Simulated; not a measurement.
# CHSnZn at 3 levels of theory: results, times and hardware

CHSnZn (SMILES [Zn][CH]=[Sn]) has 4 atoms, and is taken here as neutral and with spin multiplicity 2. A run at the CCSD(T)/def2-SVP level (76 basis functions) took 1.8 min, on 1 thread of an AMD EPYC (Zen 3). Every run below took under five minutes.

Neighbour distances: Sn–C 1.98 Å, Zn–C 1.96 Å, C–H 1.10 Å. Single points, run with an electronic-structure code. Settings: unrestricted; core potential. Hardware for each run: 1 thread of an AMD EPYC (Zen 3).

| Method | Basis | Energy (hartree) | Correlation energy (hartree) | Dipole (D) | Wall time | Notes |
| --- | --- | --- | --- | --- | --- | --- |
| PBE0 | def2-TZVPD (153 functions) | −2032.03648 | – | 0.97 | 45 s | also forces |
| MP2 | def2-TZVPP (159 functions) | −2030.79807 | −1.26084 | – | 3.0 min | 10 frozen orbitals |
| CCSD(T) | def2-SVP (76 functions) | −2029.82630 | −0.58825 | – | 1.8 min | 10 frozen orbitals |

No ratio to PBE0/def2-TZVPD is drawn for MP2/def2-TZVPP or CCSD(T)/def2-SVP, since the runs differ in settings. ⟨S²⟩ of the unrestricted determinant reaches 1.34, against 0.75 for a pure spin state. The T1 diagnostic reaches 0.049, so coupled cluster is less dependable here than usual.

The CCSD(T)/def2-SVP run was launched with `dft run input.yaml --threads 1 --pin off --max-ram 2610MiB --events-out events.jsonl --progress --plain --runs-dir runs`.

Times are wall-clock times, each measured once on a host shared with other jobs, which makes it rough. The program was a development build of December 2026, and later builds may differ in speed. Unless noted, its times include a search for a lower state from other starts. Results belong to these settings; their convergence is not shown here.
